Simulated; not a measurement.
# The cost of calculations on Sr8BeTi7O24

The system is a supercell of composition Sr8BeTi7O24 with a charge of −2 per cell. A run at the HSE06 level (40 atoms, 1×1×1 shifted k mesh) took 77 s, on 7 threads of an Arm Neoverse V2. Every run below took under five minutes.

Cell: 40 atoms, edges of 7.783 Å, angles of 90°, 11.79 Å³ per atom. Single points with forces, populations and analysis of states, computed with an electronic-structure code. Settings: a 1×1×1 shifted k mesh; no spin polarisation; symmetry off. Each run used 7 threads of an Arm Neoverse V2.
- r²SCAN (plane waves to 500 eV with PAW): 14 s; gap 3.27 eV, largest force 0.194 eV/Å
- HSE06 (plane waves to 420 eV with PAW): 77 s; gap 4.48 eV, largest force 0.497 eV/Å

No ratio is drawn from the two times, since the runs differ in settings.

Starting cell: 40 atoms, edges of 7.783 Å, angles of 90°, 11.79 Å³ per atom. Its atoms' positions may differ from those above. Relaxation of the atoms, computed with an electronic-structure code. Further output: populations and analysis of states. Settings: plane waves to 420 eV with PAW; a 1×1×1 shifted k mesh; no spin polarisation; symmetry off. HSE06 took 16 s on one NVIDIA GB200 GPU and 8 threads of an Arm Neoverse V2. Result: gap 4.38 eV.

The HSE06 (single point) run was launched with `dft run in.yaml --threads 7 --pin off --max-ram 13300MiB --runs-dir r --events-out ev --progress --plain`.

Times are wall-clock times, each measured once on a shared host, where other jobs can slow it. Other jobs may have used the GPU too. The program was a development build of December 2026, and later builds may differ in speed. Gaps lie between the cell's highest filled and lowest empty level on the k mesh. The 1×1×1 mesh is coarse, and a denser one would cost more. The results hold for the settings shown, and need not be converged.
